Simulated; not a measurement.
# What PBE and PBE0 cost for C3H9MnN6

C3H9MnN6 has 19 atoms, and is taken here as neutral and with spin multiplicity 5, which need not be its ground state. A run at the PBE0-D4/def2-TZVP level (378 basis functions) finished in 49 s, on 4 threads of an Intel Xeon 6975P-C (Granite Rapids). Every run below took under a minute.

Neighbour distances: Mn–N 2.14 Å, Mn–C 1.91 Å, C–N 1.18 Å, N–H 1.03 Å. Single points, run with an electronic-structure code. Settings: def2-TZVP (378 functions); unrestricted; no search from other starts. Hardware for each run: 4 threads of an Intel Xeon 6975P-C (Granite Rapids).

| Method | Energy (hartree) | Wall time | Notes |
| --- | --- | --- | --- |
| PBE-D4 | −1598.67992 | 17 s | started from an earlier run |
| r²SCAN-D4 | −1599.16833 | 36 s | started from an earlier run |
| PBE0-D4 | −1598.68171 | 49 s |  |

No ratio to PBE-D4 is drawn for r²SCAN-D4 or PBE0-D4, because of different settings or a start from an earlier run.

The PBE0-D4 run was launched with `dft run in.yaml --threads 4 --pin off --events-out ev --progress --plain --max-ram 9574MiB`.

Times are wall-clock times, each measured once on a shared host, where other jobs can slow it. The times of the program are those of a development build of December 2026. Results belong to these settings; their convergence is not shown here.
